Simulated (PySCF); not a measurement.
Timings for C6H9Cl: PBE0 and HSE06

C6H9Cl (SMILES CCC1=CC(Cl)C1) has 16 atoms, and is taken here as neutral and with spin multiplicity 1. An NMR calculation at the HSE06/6-311+G(2d,p) level (251 basis functions) took 49 s in PySCF, on 1 thread of an Arm Neoverse V2.

Neighbour distances: C–Cl 1.78 Å, C–C 1.33 to 1.55 Å, C–H 1.07 to 1.09 Å. NMR calculations with field gradients, run with PySCF 2.14.0 (with in-house routines). Settings: density fitting. Each one ran with 1 thread of an Arm Neoverse V2.

Method  Basis                          Mean C shielding (ppm)  Mean H shielding (ppm)  HOMO–LUMO gap (eV)  Wall time
HSE06   6-311+G(2d,p) (251 functions)  114.6                   29.28                   6.40                49 s
PBE0    cc-pVDZ (147 functions)        127.3                   29.15                   7.41                22 s

No ratio is drawn from the two times, since the runs differ in settings.

Times are wall-clock times, each measured once on a shared host, where other jobs can slow it. Results belong to these settings; their convergence is not shown here.
